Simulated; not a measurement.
# The cost of calculations on CH7AlGeSi

CH7AlGeSi has 11 atoms, and is taken here as neutral and with spin multiplicity 1. A run at the CCSD(T)/def2-TZVPP level (261 basis functions) finished in 3.6 min, on 4 threads of an Arm Neoverse V1. Every run below took under five minutes.

Neighbour distances include: Ge–Si 2.41 Å, Al–Ge 2.48 Å, Al–Si 2.88 Å, Si–C 1.89 Å. Single points, run with an electronic-structure code. Hardware for each run: 4 threads of an Arm Neoverse V1.

| Method | Basis | Energy (hartree) | Correlation energy (hartree) | HOMO–LUMO gap (eV) | Dipole (D) | Wall time | Notes |
| --- | --- | --- | --- | --- | --- | --- | --- |
| LDA | def2-TZVPP (261 functions) | −2645.48249 | – | 2.95 | – | 2.0 s |  |
| revPBE-D4 | def2-TZVPP (261 functions) | −2651.00485 | – | 3.09 | – | 3.0 s |  |
| B97M-V | def2-TZVPP (261 functions) | −2650.75293 | – | 3.38 | – | 15 s |  |
| r²SCAN-D4 | def2-TZVPP (261 functions) | −2651.17987 | – | 3.47 | 1.20 | 7.5 s | also forces |
| HSE06-D4 | def2-TZVPP (261 functions) | −2650.70947 | – | 3.97 | – | 7.0 s |  |
| PBE0-D4 | def2-TZVPP (261 functions) | −2650.72512 | – | 4.72 | – | 6.5 s |  |
| ωB97X-V | def2-TZVPP (261 functions) | −2650.97852 | – | 8.72 | – | 14 s |  |
| B2PLYP | def2-TZVPP (261 functions) | −2650.61190 | – | – | – | 8.5 s | 20 frozen orbitals |
| MP2 | def2-QZVPP (496 functions) | −2649.16347 | −0.92444 | – | – | 37 s | 20 frozen orbitals |
| RPA@PBE | def2-TZVPP (261 functions) | −2649.22257 | −1.11049 | – | – | 7.0 s | 20 frozen orbitals |
| CCSD(T) | def2-TZVPP (261 functions) | −2648.88995 | −0.71019 | – | – | 3.6 min | 20 frozen orbitals |

At the same numerical settings on the same kind of machine, B2PLYP/def2-TZVPP took about 4.2 times as long as LDA/def2-TZVPP, RPA@PBE/def2-TZVPP about 3.5 times and CCSD(T)/def2-TZVPP about 110 times. No ratio to LDA/def2-TZVPP is drawn for r²SCAN-D4/def2-TZVPP or MP2/def2-QZVPP, since the runs differ in settings.

Each time is the wall time of a single run on a host shared with other jobs, which makes it rough. The times of the program are those of a development build of December 2026. Unless noted, its times include a search for a lower state from other starts. The results hold for the settings shown, and need not be converged.
